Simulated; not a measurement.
# Timings for C4H6ClF: PBE, CCSD(T) and more

C4H6ClF (SMILES CCC=C(F)Cl) has 12 atoms, and is taken here as neutral and with spin multiplicity 1. A run at the CCSD(T)/def2-TZVPP level (281 basis functions) took 5.4 min, on 4 threads of an Arm Neoverse V2. Every run below took under ten minutes.

Neighbour distances: C–Cl 1.71 Å, C–F 1.33 Å, C–C 1.32 to 1.52 Å, C–H 1.08 to 1.10 Å. Single points, computed with an electronic-structure code. Hardware for each run: 4 threads of an Arm Neoverse V2.

| Method | Basis | Energy (hartree) | Correlation energy (hartree) | HOMO–LUMO gap (eV) | Dipole (D) | Wall time | Notes |
| --- | --- | --- | --- | --- | --- | --- | --- |
| PBE-D4 | def2-TZVPP (281 functions) | −715.68916 | – | 5.18 | 1.59 | 2.7 s | also forces |
| r²SCAN-D4 | def2-TZVPP (281 functions) | −716.00793 | – | 5.62 | 1.69 | 5.5 s | also forces |
| PBE0-D4 | def2-TZVPP (281 functions) | −715.74330 | – | 7.37 | – | 3.4 s |  |
| ωB97M-V | def2-TZVPP (281 functions) | −716.04837 | – | 11.61 | 1.69 | 13 s | also forces |
| ωB97X-V | def2-TZVPP (281 functions) | −716.02631 | – | 11.89 | – | 8.5 s |  |
| B2PLYP | def2-TZVPP (281 functions) | −715.84322 | – | – | – | 6.5 s | 10 frozen orbitals |
| MP2 | def2-QZVPP (535 functions) | −715.20247 | −1.18927 | – | – | 29 s | 10 frozen orbitals |
| CCSD(T) | def2-TZVPP (281 functions) | −715.18770 | −1.19856 | – | – | 5.4 min | 10 frozen orbitals |

With matching settings and hardware, r²SCAN-D4/def2-TZVPP took about 2.0 times as long as PBE-D4/def2-TZVPP, and ωB97M-V/def2-TZVPP about 4.6 times. No ratio to PBE-D4/def2-TZVPP is drawn for the other higher levels, since the runs differ in settings.

The CCSD(T)/def2-TZVPP run was launched with `dft run in.yaml --threads 4 --pin off --events-out ev --progress --plain --max-ram 10444MiB`.

Each time is the wall time of a single run on a host shared with other jobs, which makes it rough. The program was a development build of December 2026, and later builds may differ in speed. Unless noted, its times include a search for a lower state from other starts. Results belong to these settings; their convergence is not shown here.
